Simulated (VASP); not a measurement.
# Timings for ScIn2Sb3: PBE and r²SCAN

The system is a crystal of composition ScIn2Sb3. A run at the r²SCAN level (6 atoms, 12×12×4 k mesh) needed 30 min in VASP, with 1 MPI rank on an AMD EPYC (Zen 5).

Cell: 6 atoms, space group P3m1, edges of 4.556, 4.556 and 11.146 Å, angles of 90°, 90° and 120°, 33.40 Å³ per atom. Single points with forces and stress, computed with VASP 6.6.1. Settings: a 12×12×4 k mesh; no spin polarisation. Each one ran with 1 MPI rank on an AMD EPYC (Zen 5).

| Method | Basis | Gap (eV) | Pressure (GPa) | Largest force (eV/Å) | Wall time | Notes |
| --- | --- | --- | --- | --- | --- | --- |
| PBE | PAW (In_d, Sb, Sc_sv), 500 eV | 0.07 | 0.0 | 0.005 | 8.2 min |  |
| r²SCAN | PAW (In_d, Sb, Sc_sv), 550 eV | 0.30 | −1.1 | 0.218 | 30 min | also fields on a grid |

No ratio is drawn from the two times, since the runs differ in settings. The time of r²SCAN includes a first step with PBE, which took 8.2 min.

Each step of the r²SCAN run was launched with `mpirun -np 1 vasp_std > vasp.out`.

Each time is the wall time of a single run on a shared host, where other jobs can slow it. Gaps are read on the k mesh, which can miss the band edges. The results hold for the settings shown, and need not be converged.
